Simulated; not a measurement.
# How long does r²SCAN take for C2OSi?

C2OSi has 4 atoms, and is taken here with a charge of −1 and with spin multiplicity 2. A run at the r²SCAN-D4/def2-SVPD level (87 basis functions) finished in 4.5 s, on 1 thread of an Arm Neoverse V1. Every run below took under ten seconds.

Neighbour distances: Si–O 1.62 Å, C–O 1.38 Å, C–C 1.22 Å. Single points, computed with an electronic-structure code. Settings: unrestricted. Each one ran with 1 thread of an Arm Neoverse V1.
- r²SCAN-D4 (def2-SVPD, 87 functions; no search from other starts): 4.5 s; energy −440.47711 hartree
- HF (STO-3G, 24 functions): 0.54 s; energy −433.88467 hartree

No ratio is drawn from the two times, since the runs differ in settings.

The r²SCAN-D4/def2-SVPD run was launched with `dft run input.yaml --threads 1 --pin off --max-ram 2610MiB --events-out events.jsonl --progress --plain --runs-dir runs`.

Times are wall-clock times, each measured once on a host shared with other jobs, which makes it rough. The times of the program are those of a development build of December 2026. Unless noted, its times include a search for a lower state from other starts. The results hold for the settings shown, and need not be converged.
